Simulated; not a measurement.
# Timings for CH4Si2: PBE0, CCSD(T) and more

CH4Si2 has 7 atoms, and is taken here with a charge of +1 and with spin multiplicity 2. A run at the CCSD(T)/def2-SVP level (70 basis functions) needed 2.0 s, on 2 threads of an Intel Xeon 6975P-C (Granite Rapids). Every run below took under ten seconds.

Neighbour distances: Si–Si 2.73 Å, Si–C 1.86 to 1.90 Å, Si–H 1.47 Å, C–H 1.10 Å. Single points, run with an electronic-structure code. Settings: unrestricted. Hardware for each run: 2 threads of an Intel Xeon 6975P-C (Granite Rapids).
- PBE0 (def2-TZVPD, 159 functions; also forces): 3.6 s; energy −618.86487 hartree
- MP2 (def2-TZVPP, 171 functions; 11 frozen orbitals): 5.1 s; energy −618.11075 hartree, correlation energy −0.35219 hartree
- CCSD(T) (def2-SVP, 70 functions; 11 frozen orbitals): 2.0 s; energy −617.85483 hartree, correlation energy −0.34536 hartree

No ratio to PBE0/def2-TZVPD is drawn for MP2/def2-TZVPP or CCSD(T)/def2-SVP, since the runs differ in settings.

The CCSD(T)/def2-SVP run was launched with `dft run input.yaml --threads 2 --pin off --max-ram 4350MiB --events-out events.jsonl --progress --plain --runs-dir runs`.

Times are wall-clock times, each measured once on a shared host, where other jobs can slow it. The times of the program are those of a development build of December 2026. Unless noted, its times include a search for a lower state from other starts. The results hold for the settings shown, and need not be converged.
